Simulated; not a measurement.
# Timings for MgAg2GeTe4: PBE and r²SCAN

The system is a crystal of composition MgAg2GeTe4. A run at the r²SCAN level (8 atoms, 6×6×6 k mesh) needed 48 s, on 2 threads of an Arm Neoverse V2.

Cell: 8 atoms, space group I-42m, edges of 7.784 Å, angles of 131.9°, 131.9° and 70.4°, 32.01 Å³ per atom. Single points with forces and stress, run with an electronic-structure code. Settings: a 6×6×6 k mesh; no spin polarisation. Hardware for each run: 2 threads of an Arm Neoverse V2.

| Method | Basis | Gap (eV) | Pressure (GPa) | Largest force (eV/Å) | Wall time | Notes |
| --- | --- | --- | --- | --- | --- | --- |
| PBE | PAW, 420 eV | 0.02 | 1.1 | 0.164 | 34 s | also bands on a path |
| r²SCAN | PAW, 500 eV | 0.34 | 0.0 | 0.004 | 48 s |  |

No cost ratio is given, since the runs differ in settings.

Starting cell: 8 atoms, space group I-42m, edges of 7.659 Å, angles of 131.2°, 131.2° and 71.5°, 31.11 Å³ per atom. Relaxation of cell and atoms, computed with an electronic-structure code. Settings: plane waves to 500 eV with PAW; a 6×6×6 k mesh; no spin polarisation. r²SCAN+rVV10 took 4.1 min on 4 threads of an Arm Neoverse V1. Result: relaxed volume 31.46 Å³/atom, gap 0.35 eV.

The r²SCAN run was launched with `dft run input.yaml --threads 2 --pin off --max-ram 3686MiB --backend cpu --events-out ev --progress --plain --runs-dir out`.

Times are wall-clock times, each measured once on a host shared with other jobs, which makes it rough. The times of the program are those of a development build of December 2026. Gaps are read on the k mesh, which can miss the band edges. The results hold for the settings shown, and need not be converged.
